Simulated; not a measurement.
# CFGe at 12 levels of theory: results, times and hardware

CFGe has 3 atoms, and is taken here as neutral and with spin multiplicity 4, which need not be its ground state. A run at the CCSDT(Q)/cc-pVDZ level (55 basis functions) took 54 s, on 1 thread of an Arm Neoverse V1. Every run below took under a minute.

Neighbour distances: Ge–C 2.00 Å, C–F 1.30 Å. Single points, computed with an electronic-structure code.

| Method | Basis | Energy (hartree) | Correlation energy (hartree) | Dipole (D) | Wall time | Hardware | Notes |
| --- | --- | --- | --- | --- | --- | --- | --- |
| PBE | cc-pVDZ (55 functions) | −2214.30458 | – | – | 2.9 s | 1 thread, Arm Neoverse V1 | unrestricted |
| B97M-V | cc-pVDZ (55 functions) | −2214.32363 | – | – | 14 s | 1 thread, Arm Neoverse V1 | unrestricted |
| r²SCAN | cc-pVDZ (55 functions) | −2214.68344 | – | 0.09 | 9.0 s | 1 thread, Arm Neoverse V1 | unrestricted; also forces |
| HF | cc-pVDZ (55 functions) | −2212.51315 | – | – | 2.0 s | 1 thread, Arm Neoverse V1 | unrestricted |
| B3LYP | cc-pVDZ (55 functions) | −2214.80008 | – | – | 2.4 s | 1 thread, Arm Neoverse V1 | unrestricted |
| r²SCANh | cc-pVDZ (55 functions) | −2214.66740 | – | – | 5.5 s | 1 thread, Arm Neoverse V1 | unrestricted |
| ωB97M-V | cc-pVDZ (55 functions) | −2214.60316 | – | 0.29 | 12 s | 1 thread, Arm Neoverse V1 | unrestricted; also forces |
| B2PLYP | cc-pVDZ (55 functions) | −2214.22489 | – | – | 3.3 s | 1 thread, Arm Neoverse V1 | 16 frozen orbitals; unrestricted |
| MP2 | cc-pVDZ (55 functions) | −2212.83971 | −0.32656 | – | 2.6 s | 1 thread, Arm Neoverse V1 | 16 frozen orbitals; unrestricted |
| RPA@PBE | cc-pVDZ (55 functions) | −2213.02564 | −0.55940 | – | 5.0 s | 1 thread, Arm Neoverse V1 | 16 frozen orbitals; unrestricted |
| CCSD(T) | cc-pVDZ (55 functions) | −2212.88154 | −0.36838 | – | 12 s | 1 thread, Arm Neoverse V1 | 16 frozen orbitals; unrestricted; also forces |
| CCSD(T) | def2-TZVPP (110 functions) | −2213.06353 | −0.47309 | – | 17 s | 1 × NVIDIA H100 + 2 threads, AMD EPYC 7R13 (Zen 3) | 16 frozen orbitals; restricted open-shell |
| CCSDT(Q) | cc-pVDZ (55 functions) | −2212.88438 | −0.37122 | – | 54 s | 1 thread, Arm Neoverse V1 | 16 frozen orbitals; unrestricted |

No ratio to PBE/cc-pVDZ is drawn for the higher levels, because of different hardware or settings or searches for a lower state. CCSDT(Q)/cc-pVDZ lies 2.84 millihartree below CCSD(T)/cc-pVDZ.

The CCSDT(Q)/cc-pVDZ run was launched with `dft run in.yaml --threads 1 --pin off --events-out ev --progress --plain --max-ram 2393MiB`.

Each time is the wall time of a single run on a shared host, where other jobs can slow it. Other jobs may have used the GPU too. The times of the program are those of a development build of December 2026. Unless noted, its times include a search for a lower state from other starts. The results hold for the settings shown, and need not be converged.
